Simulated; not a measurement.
C2H4F2OSi: results and run times by method

C2H4F2OSi has 10 atoms, and is taken here as neutral and with spin multiplicity 1. A run at the CCSD(T)/def2-TZVPP level (253 basis functions) needed 1.8 min, on 4 threads of an Intel Xeon Platinum 8488C (Sapphire Rapids). Every run below took under five minutes.

Neighbour distances include: Si–F 1.59 Å, Si–O 1.65 Å, Si–C 1.89 to 2.28 Å, C–F 1.38 Å. Single points, computed with an electronic-structure code. Hardware for each run: 4 threads of an Intel Xeon Platinum 8488C (Sapphire Rapids).

Method     Basis                       Energy (hartree)  Correlation energy (hartree)  HOMO–LUMO gap (eV)  Dipole (D)  Wall time  Notes
PBE-D4     def2-TZVPP (253 functions)  −642.74259        –                             5.81                0.94        1.8 s      also forces
r²SCAN-D4  def2-TZVPP (253 functions)  −643.06813        –                             6.48                0.94        3.0 s      also forces
B3LYP-D4   def2-TZVPP (253 functions)  −643.28985        –                             7.78                0.95        3.2 s      also forces
PBE0-D4    def2-TZVPP (253 functions)  −642.77716        –                             8.23                –           2.0 s
ωB97X-V    def2-TZVPP (253 functions)  −643.09897        –                             12.72               –           4.8 s
B2PLYP     def2-TZVPP (253 functions)  −642.91531        –                             –                   –           4.0 s      10 frozen orbitals
MP2        def2-QZVPP (475 functions)  −642.27194        −1.27003                      –                   –           16 s       10 frozen orbitals
CCSD(T)    def2-TZVPP (253 functions)  −642.21597        −1.23963                      –                   –           1.8 min    10 frozen orbitals

On like hardware and at like settings, r²SCAN-D4/def2-TZVPP took about 1.7 times as long as PBE-D4/def2-TZVPP, and B3LYP-D4/def2-TZVPP about 1.8 times. No ratio to PBE-D4/def2-TZVPP is drawn for the other higher levels, since the runs differ in settings.

The CCSD(T)/def2-TZVPP run was launched with:
    dft run in.yaml --threads 4 --pin off --events-out ev --progress --plain --max-ram 10444MiB

Each time is the wall time of a single run on a shared host, where other jobs can slow it. The times of the program are those of a development build of December 2026. Unless noted, its times include a search for a lower state from other starts. Results belong to these settings; their convergence is not shown here.
